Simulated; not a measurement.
The cost of calculations on CH5BO

CH5BO has 8 atoms, and is taken here as neutral and with spin multiplicity 1. A geometry optimisation at the PBE0-D4/def2-SVP level (67 basis functions) finished in 38 s, on 1 thread of an Arm Neoverse V2.

Neighbour distances at the start: B–O 1.30 Å, O–H 0.96 Å, C–H 1.10 Å. No bond of normal length joins BHO and CH4, which come within 2.25 Å. Geometry optimisation, run with an electronic-structure code. Settings: def2-SVP (67 functions). PBE0-D4 took 38 s on 1 thread of an Arm Neoverse V2. Result: energy −140.86842 hartree, dipole 3.97 D.

Neighbour distances at the start: B–O 1.30 Å, O–H 0.97 Å, C–H 1.10 Å. No bond of normal length joins BHO and CH4, which come within 2.20 Å. Geometry optimisation, run with an electronic-structure code. Settings: def2-SVP (67 functions). r²SCAN-D4 took 49 s on 1 thread of an Intel Xeon Platinum 8488C (Sapphire Rapids). Result: energy −140.94956 hartree, dipole 4.05 D.

The PBE0-D4 run was launched with:
    dft run input.yaml --threads 1 --pin off --max-ram 2048MiB --backend cpu --events-out ev --progress --plain --runs-dir out

Each time is the wall time of a single run on a shared host, where other jobs can slow it. The times of the program are those of a development build of December 2026. Unless noted, its times include a search for a lower state from other starts. Results belong to these settings; their convergence is not shown here.
